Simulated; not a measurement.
# C2H5BO: results and run times by method

C2H5BO has 9 atoms, and is taken here as neutral and with spin multiplicity 1. A run at the CCSD(T)/def2-TZVPP level (194 basis functions) needed 57 s, on 2 threads of an Arm Neoverse V1.

Neighbour distances include: B–O 1.62 Å, C–C 1.31 Å, B–C 1.40 Å, O–H 0.97 Å. Single points, computed with an electronic-structure code. Settings: def2-TZVPP (194 functions). Each run used 2 threads of an Arm Neoverse V1.

| Method | Energy (hartree) | Correlation energy (hartree) | HOMO–LUMO gap (eV) | Wall time | Notes |
| --- | --- | --- | --- | --- | --- |
| PBE-D4 | −179.05229 | – | – | 1.9 s |  |
| r²SCAN-D4 | −179.17268 | – | – | 3.7 s |  |
| B3LYP-D4 | −179.29764 | – | – | 2.4 s |  |
| PBE0-D4 | −179.06347 | – | 4.50 | 2.5 s |  |
| ωB97M-V | −179.19945 | – | – | 8.0 s |  |
| CCSD(T) | −178.90449 | −0.73530 | – | 57 s | 4 frozen orbitals |

At the same numerical settings on the same kind of machine, r²SCAN-D4 took about 2.0 times as long as PBE-D4, ωB97M-V about 4.3 times and CCSD(T) about 31 times.

The CCSD(T) run was launched with `dft run in.yaml --threads 2 --pin off --events-out ev --progress --plain --max-ram 4352MiB`.

Each time is the wall time of a single run on a shared host, where other jobs can slow it. The times of the program are those of a development build of December 2026. Unless noted, its times include a search for a lower state from other starts. Results belong to these settings; their convergence is not shown here.
